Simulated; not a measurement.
# How long does CCSD(T) take for CH4GaNOS?

CH4GaNOS has 9 atoms, and is taken here as neutral and with spin multiplicity 1. A run at the CCSD(T)/def2-TZVPP level (239 basis functions) needed 76 s, on 4 threads of an Intel Xeon Platinum 8581C (Emerald Rapids).

Neighbour distances include: Ga–S 2.34 Å, Ga–N 2.10 Å, C–S 1.73 Å, C–O 1.19 Å. Single points, computed with an electronic-structure code. Hardware for each run: 4 threads of an Intel Xeon Platinum 8581C (Emerald Rapids).

| Method | Basis | Energy (hartree) | Correlation energy (hartree) | HOMO–LUMO gap (eV) | Dipole (D) | Wall time | Notes |
| --- | --- | --- | --- | --- | --- | --- | --- |
| LDA | def2-TZVPP (239 functions) | −2487.93170 | – | 4.29 | – | 0.80 s |  |
| BLYP-D4 | def2-TZVPP (239 functions) | −2493.70619 | – | 4.36 | – | 1.1 s |  |
| B97M-V | def2-TZVPP (239 functions) | −2493.16540 | – | 5.04 | – | 4.1 s |  |
| r²SCAN-D4 | def2-TZVPP (239 functions) | −2493.54270 | – | 4.86 | 3.34 | 2.4 s | also forces |
| HSE06-D4 | def2-TZVPP (239 functions) | −2493.07293 | – | 5.78 | – | 2.0 s |  |
| PBE0-D4 | def2-TZVPP (239 functions) | −2493.08939 | – | 6.56 | – | 1.9 s |  |
| ωB97X-V | def2-TZVPP (239 functions) | −2493.36913 | – | 11.05 | – | 4.2 s |  |
| B2PLYP | def2-TZVPP (239 functions) | −2493.04524 | – | – | – | 3.4 s | 17 frozen orbitals |
| MP2 | def2-QZVPP (450 functions) | −2491.78178 | −1.31462 | – | – | 15 s | 17 frozen orbitals |
| RPA@PBE | def2-TZVPP (239 functions) | −2491.91015 | −1.58733 | – | – | 2.8 s | 17 frozen orbitals |
| CCSD(T) | def2-TZVPP (239 functions) | −2491.48407 | −1.07584 | – | – | 76 s | 17 frozen orbitals |

On like hardware and at like settings, B2PLYP/def2-TZVPP took about 3.0 times as long as BLYP-D4/def2-TZVPP, RPA@PBE/def2-TZVPP about 2.4 times and CCSD(T)/def2-TZVPP about 66 times. No ratio to BLYP-D4/def2-TZVPP is drawn for r²SCAN-D4/def2-TZVPP or MP2/def2-QZVPP, since the runs differ in settings.

The CCSD(T)/def2-TZVPP run was launched with `dft run in.yaml --threads 4 --pin off --events-out ev --progress --plain --max-ram 10444MiB`.

Times are wall-clock times, each measured once on a shared host, where other jobs can slow it. The times of the program are those of a development build of December 2026. Unless noted, its times include a search for a lower state from other starts. The results hold for the settings shown, and need not be converged.
